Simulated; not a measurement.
# C2H5NO at 2 levels of theory: results, times and hardware

C2H5NO (SMILES C=NCO) has 9 atoms, and is taken here as neutral and with spin multiplicity 3, which need not be its ground state. A run at the revPBE0-D3(BJ)/STO-3G level (25 basis functions) needed 0.60 s, on 2 threads of an Arm Neoverse V1.

Neighbour distances: C–O 1.40 Å, C–N 1.26 to 1.44 Å, O–H 0.96 Å, C–H 1.09 to 1.10 Å. Single point with forces, run with an electronic-structure code. Settings: def2-SVP (81 functions); unrestricted. SVWN5 took 1.6 s on 2 threads of an Arm Neoverse V1. Result: energy −207.11999 hartree, dipole 0.96 D.

Another geometry was used too. Neighbour distances: C–O 1.60 Å, C–N 1.28 to 1.45 Å, O–H 0.87 Å, C–H 0.84 to 1.25 Å. The geometry need not be a minimum. Single point with forces, run with an electronic-structure code. Settings: STO-3G (25 functions); unrestricted. revPBE0-D3(BJ) took 0.60 s on 2 threads of an Arm Neoverse V1. Result: energy −206.01486 hartree, dipole 1.52 D.

The revPBE0-D3(BJ)/STO-3G run was launched with `dft run in.yaml --threads 2 --pin off --events-out ev --progress --plain --max-ram 4352MiB`.

Times are wall-clock times, each measured once on a shared host, where other jobs can slow it. The times of the program are those of a development build of December 2026. Unless noted, its times include a search for a lower state from other starts. Results belong to these settings; their convergence is not shown here.
